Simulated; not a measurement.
# Timings for AlSiNH8O3: PBEsol and revPBE0

AlSiNH8O3 has 14 atoms, and is taken here with a charge of −1 and with spin multiplicity 2. A run at the revPBE0/def2-mTZVP level (159 basis functions) finished in 4.3 s, on 4 threads of an Intel Xeon 6975P-C (Granite Rapids). Every run below took under ten seconds.

Neighbour distances include: Al–O 1.72 to 1.73 Å, Si–N 1.80 Å, Al–N 2.01 Å, Si–H 1.47 to 1.49 Å. Single points with forces, run with an electronic-structure code. Settings: unrestricted. Each run used 4 threads of an Intel Xeon 6975P-C (Granite Rapids).

| Method | Basis | Energy (hartree) | Wall time |
| --- | --- | --- | --- |
| PBEsol-D3(BJ)-ATM | def2-SVP (132 functions) | −814.33111 | 2.1 s |
| revPBE0 | def2-mTZVP (159 functions) | −817.19200 | 4.3 s |

No ratio is drawn from the two times, since the runs differ in settings.

The revPBE0/def2-mTZVP run was launched with `dft run in.yaml --threads 4 --pin off --events-out ev --progress --plain --max-ram 11315MiB`.

Times are wall-clock times, each measured once on a host shared with other jobs, which makes it rough. The times of the program are those of a development build of December 2026. Unless noted, its times include a search for a lower state from other starts. Results belong to these settings; their convergence is not shown here.
